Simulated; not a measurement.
# How long does HSE06 take for K8Nb8O23?

The system is a supercell of composition K8Nb8O23. A run at the HSE06 level (39 atoms, 1×1×1 shifted k mesh) finished in 7.7 s, on one NVIDIA GB200 GPU and 8 threads of an Arm Neoverse V2. Every run below took under five minutes.

Cell: 39 atoms, edges of 7.973 Å, angles of 90°, 13.00 Å³ per atom. Single point with forces, populations and analysis of states, computed with an electronic-structure code. Settings: plane waves to 420 eV with PAW; a 1×1×1 shifted k mesh; no spin polarisation; symmetry off. HSE06 took 7.7 s on one NVIDIA GB200 GPU and 8 threads of an Arm Neoverse V2. Result: gap 0.44 eV, largest force 0.615 eV/Å.

At one k point in this cell, the results of HSE06 may be off. The forces show that the atoms are well away from equilibrium.

Another structure of this composition, at the start: 39 atoms, edges of 8.441, 9.033 and 9.033 Å, angles of 77.4°, 62.1° and 62.1°, 13.80 Å³ per atom. Relaxation of the atoms, computed with an electronic-structure code. Further output: fields on a grid. Settings: plane waves to 420 eV with PAW; a 2×2×2 k mesh; no spin polarisation. PBE took 88 s on 4 threads of an Intel Xeon 6975P-C (Granite Rapids). Result: no gap.

The HSE06 run was launched with `dft run in.yaml --threads 8 --pin off --max-ram 118750MiB --runs-dir r --events-out ev --progress --plain --backend cuda --devices 0, --max-vram 170GiB`.

Each time is the wall time of a single run on a host shared with other jobs, which makes it rough. Other jobs may have used the GPU too. The times of the program are those of a development build of December 2026. Gaps lie between the cell's highest filled and lowest empty level on the k mesh. The 1×1×1 and 2×2×2 meshes are coarse, and a denser one would cost more. The results hold for the settings shown, and need not be converged.
